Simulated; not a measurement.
# C2H7BrO2Si2 at 2 levels of theory: results, times and hardware

C2H7BrO2Si2 (SMILES Br[SiH]1C[SiH2]OCO1) has 14 atoms, and is taken here as neutral and with spin multiplicity 1. A run at the r²SCAN-D4/def2-SVP level (159 basis functions) needed 2.8 s, on 4 threads of an Arm Neoverse V1. Every run below took under ten seconds.

Neighbour distances include: Si–Br 2.19 Å, Si–O 1.62 to 1.64 Å, Si–C 1.89 to 1.91 Å, C–O 1.37 to 1.38 Å. Single points, run with an electronic-structure code. Each run used 4 threads of an Arm Neoverse V1.

| Method | Basis | Energy (hartree) | Wall time | Notes |
| --- | --- | --- | --- | --- |
| r²SCAN-D4 | def2-SVP (159 functions) | −3383.29264 | 2.8 s | no search from other starts |
| HF | STO-3G (63 functions) | −3342.57876 | 0.34 s |  |

No cost ratio is given, since the runs differ in settings.

The r²SCAN-D4/def2-SVP run was launched with `dft run input.yaml --threads 4 --pin off --max-ram 7830MiB --events-out events.jsonl --progress --plain --runs-dir runs`.

Each time is the wall time of a single run on a host shared with other jobs, which makes it rough. The program was a development build of December 2026, and later builds may differ in speed. Unless noted, its times include a search for a lower state from other starts. The results hold for the settings shown, and need not be converged.
